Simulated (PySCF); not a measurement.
# The cost of calculations on C6H10

C6H10 (SMILES CC#CC(C)C) has 16 atoms, and is taken here as neutral and with spin multiplicity 1. A TDDFT calculation at the PBE0/def2-SVPD level (200 basis functions) finished in 19 s in PySCF, on 1 thread of an AMD EPYC 9R14 (Zen 4). Every run below took under a minute.

Neighbour distances: C–C 1.20 to 1.53 Å, C–H 1.09 to 1.10 Å. TDDFT calculations with polarisability, run with PySCF 2.14.0 (with in-house routines). Settings: def2-SVPD (200 functions); density fitting. Each run used 1 thread of an AMD EPYC 9R14 (Zen 4).
- OLYP (3 singlets and 5 triplets; continuum solvent, chloroform): 12 s; lowest singlet excitation 5.71 eV, HOMO–LUMO gap 5.68 eV
- PBE0 (6 singlets and 2 triplets; also fields on a grid): 19 s; lowest singlet excitation 6.56 eV, HOMO–LUMO gap 7.82 eV

No cost ratio is given, since the runs differ in settings.

Each time is the wall time of a single run on a shared host, where other jobs can slow it. Results belong to these settings; their convergence is not shown here.
